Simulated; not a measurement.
AlSi2H5 at 2 levels of theory: results, times and hardware

AlSi2H5 has 8 atoms, and is taken here as neutral and with spin multiplicity 1. A run at the r²SCAN-D4/def2-SVP level (79 basis functions) needed 3.9 s, on 1 thread of an Intel Xeon at 2.5 GHz (Skylake/Cascade Lake).

Neighbour distances: Si–Si 2.31 Å, Al–Si 2.59 to 2.79 Å, Si–H 1.52 Å, Al–H 1.56 to 1.72 Å. Single points, run with an electronic-structure code. Each run used 1 thread of an Intel Xeon at 2.5 GHz (Skylake/Cascade Lake).

Method     Basis                    Energy (hartree)  Wall time  Notes
r²SCAN-D4  def2-SVP (79 functions)  −823.90713        3.9 s      no search from other starts
HF         STO-3G (32 functions)    −812.88705        0.43 s

No cost ratio is given, since the runs differ in settings.

The r²SCAN-D4/def2-SVP run was launched with:
    dft run input.yaml --threads 1 --pin off --max-ram 2610MiB --events-out events.jsonl --progress --plain --runs-dir runs

Each time is the wall time of a single run on a host shared with other jobs, which makes it rough. The program was a development build of December 2026, and later builds may differ in speed. Unless noted, its times include a search for a lower state from other starts. The results hold for the settings shown, and need not be converged.
